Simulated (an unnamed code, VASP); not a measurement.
# What r²SCAN cost for Ca2PdN2

The system is a crystal of composition Ca2PdN2. A relaxation of the atoms at the r²SCAN+U level (5 atoms, 6×6×6 k mesh) finished in 1.8 min in the unnamed code, on 2 threads of an Arm Neoverse N1, building on an earlier run.

Starting cell: 5 atoms, space group I4/mmm, edges of 3.643, 3.643 and 6.730 Å, angles of 74.3°, 74.3° and 90°, 16.50 Å³ per atom. Relaxation of the atoms, computed with the unnamed code. Further output: DOS, Bader charges, populations and fields on a grid. Settings: plane waves to 500 eV with PAW; a 6×6×6 k mesh; no spin polarisation; started from an earlier run. r²SCAN+U (U = 3.79 eV on Pd) took 1.8 min on 2 threads of an Arm Neoverse N1. Result: no gap.

Another cell: 5 atoms, space group I4/mmm, edges of 6.852 Å, angles of 149.9°, 149.9° and 43.1°, 16.16 Å³ per atom. Single point with forces and stress, computed with VASP 6.6.1. Settings: plane waves to 600 eV with PAW (Ca_sv, N, Pd); a 5×5×6 k mesh; no spin polarisation; PBE. Result: no gap, pressure −0.6 GPa, largest force 0.254 eV/Å.

The r²SCAN+U run was launched with `dft run input.yaml --threads 2 --pin off --max-ram 2560MiB --backend cpu --events-out ev --progress --plain --runs-dir out`.

Times are wall-clock times, each measured once on a shared host, where other jobs can slow it. The times of the unnamed code are those of a development build of December 2026. Results belong to these settings; their convergence is not shown here.
